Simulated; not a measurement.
# How long does CCSD(T) take for C4H7FO?

C4H7FO (SMILES CCC=C(O)F) has 13 atoms, and is taken here as neutral and with spin multiplicity 1. A run at the CCSD(T)/def2-TZVPP level (284 basis functions) took 6.3 min, on 4 threads of an Arm Neoverse V1. Every run below took under ten minutes.

Neighbour distances include: C–F 1.34 Å, C–O 1.34 Å, C–C 1.32 to 1.52 Å, O–H 0.96 Å. Single points, computed with an electronic-structure code. Each run used 4 threads of an Arm Neoverse V1.

| Method | Basis | Energy (hartree) | Correlation energy (hartree) | HOMO–LUMO gap (eV) | Dipole (D) | Wall time | Notes |
| --- | --- | --- | --- | --- | --- | --- | --- |
| PBE-D4 | def2-TZVPP (284 functions) | −331.44636 | – | 5.38 | 0.81 | 3.2 s | also forces |
| r²SCAN-D4 | def2-TZVPP (284 functions) | −331.65149 | – | 5.96 | 0.81 | 5.5 s | also forces |
| PBE0-D4 | def2-TZVPP (284 functions) | −331.46449 | – | 7.56 | – | 3.2 s |  |
| ωB97M-V | def2-TZVPP (284 functions) | −331.69813 | – | 11.29 | 0.77 | 13 s | also forces |
| ωB97X-V | def2-TZVPP (284 functions) | −331.71897 | – | 11.86 | – | 9.0 s |  |
| B2PLYP | def2-TZVPP (284 functions) | −331.57483 | – | – | – | 7.0 s | 6 frozen orbitals |
| MP2 | def2-QZVPP (552 functions) | −331.21752 | −1.23891 | – | – | 31 s | 6 frozen orbitals |
| CCSD(T) | def2-TZVPP (284 functions) | −331.19891 | −1.23520 | – | – | 6.3 min | 6 frozen orbitals |

With matching settings and hardware, r²SCAN-D4/def2-TZVPP took about 1.7 times as long as PBE-D4/def2-TZVPP, and ωB97M-V/def2-TZVPP about 4.1 times. No ratio to PBE-D4/def2-TZVPP is drawn for the other higher levels, since the runs differ in settings.

The CCSD(T)/def2-TZVPP run was launched with `dft run in.yaml --threads 4 --pin off --events-out ev --progress --plain --max-ram 10444MiB`.

Each time is the wall time of a single run on a shared host, where other jobs can slow it. The program was a development build of December 2026, and later builds may differ in speed. Unless noted, its times include a search for a lower state from other starts. The results hold for the settings shown, and need not be converged.
